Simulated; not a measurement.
CH6AlNO: results and run times by method

CH6AlNO (SMILES C[O][AlH][NH2]) has 10 atoms, and is taken here as neutral and with spin multiplicity 1. A geometry optimisation at the r²SCAN-D4/6-31G* level (76 basis functions) finished in 47 s, on 1 thread of an AMD EPYC 7R43 (Zen 3). Every run below took under a minute.

Neighbour distances at the start include: Al–O 1.83 Å, Al–N 2.01 Å, C–O 1.34 Å, Al–H 1.57 Å. Geometry optimisation, computed with an electronic-structure code. Settings: 6-31G* (76 functions). r²SCAN-D4 took 47 s on 1 thread of an AMD EPYC 7R43 (Zen 3). Result: energy −414.04059 hartree, dipole 2.31 D.

Neighbour distances at the start include: Al–O 1.81 Å, Al–N 1.76 Å, C–O 1.41 Å, Al–H 1.58 Å. Geometry optimisation, computed with an electronic-structure code. Settings: def2-SVP (90 functions); unrestricted. BLYP-D4 took 30 s on 2 threads of an Arm Neoverse V1. Result: energy −413.93401 hartree, dipole 0.62 D.

The r²SCAN-D4/6-31G* run was launched with:
    dft run input.yaml --threads 1 --pin off --max-ram 2048MiB --backend cpu --events-out ev --progress --plain --runs-dir out

Times are wall-clock times, each measured once on a shared host, where other jobs can slow it. The times of the program are those of a development build of December 2026. Unless noted, its times include a search for a lower state from other starts. Results belong to these settings; their convergence is not shown here.
